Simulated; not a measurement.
CH10O2Si2: results and run times by method

CH10O2Si2 has 15 atoms, and is taken here as neutral and with spin multiplicity 1. A run at the CCSD(T)/def2-TZVPP level (317 basis functions) finished in 3.7 min, on 8 threads of an Arm Neoverse V2. Every run below took under five minutes.

Neighbour distances include: Si–O 1.62 to 1.64 Å, C–O 1.41 Å, Si–H 1.48 to 1.49 Å, C–H 1.09 to 1.10 Å. No bond of normal length joins CH8O2Si2 and H2, which come within 2.55 Å. The geometry need not be a minimum. Single points, computed with an electronic-structure code. Each one ran with 8 threads of an Arm Neoverse V2.

Method     Basis                       Energy (hartree)  Correlation energy (hartree)  HOMO–LUMO gap (eV)  Wall time  Notes
LDA        def2-TZVPP (317 functions)  −769.88723        –                             –                   1.0 s
PBE-D4     def2-TZVPP (317 functions)  −773.21033        –                             –                   1.4 s
B97M-V     def2-TZVPP (317 functions)  −773.54963        –                             –                   6.5 s
r²SCAN-D4  def2-TZVPP (317 functions)  −773.58965        –                             –                   2.9 s
HF         STO-3G (43 functions)       −762.12600        –                             –                   0.10 s
B3LYP-D4   def2-TZVPP (317 functions)  −773.81950        –                             –                   2.1 s
PBE0-D4    def2-TZVPP (317 functions)  −773.28389        –                             8.38                2.2 s
ωB97M-V    def2-TZVPP (317 functions)  −773.61232        –                             –                   6.5 s
B2PLYP     def2-TZVPP (317 functions)  −773.36501        –                             –                   4.1 s      13 frozen orbitals
MP2        def2-QZVPP (611 functions)  −772.51674        −0.99484                      –                   19 s       13 frozen orbitals
RPA@PBE    def2-TZVPP (317 functions)  −773.00165        −1.58068                      –                   4.2 s      13 frozen orbitals
CCSD(T)    def2-TZVPP (317 functions)  −772.50813        −1.01570                      –                   3.7 min    13 frozen orbitals

At the same numerical settings on the same kind of machine, B2PLYP/def2-TZVPP took about 2.8 times as long as PBE-D4/def2-TZVPP, RPA@PBE/def2-TZVPP about 2.9 times and CCSD(T)/def2-TZVPP about 150 times. No ratio to PBE-D4/def2-TZVPP is drawn for MP2/def2-QZVPP, since the runs differ in settings.

The CCSD(T)/def2-TZVPP run was launched with:
    dft run in.yaml --threads 8 --pin off --events-out ev --progress --plain --max-ram 19148MiB

Times are wall-clock times, each measured once on a shared host, where other jobs can slow it. The program was a development build of December 2026, and later builds may differ in speed. Unless noted, its times include a search for a lower state from other starts. Results belong to these settings; their convergence is not shown here.
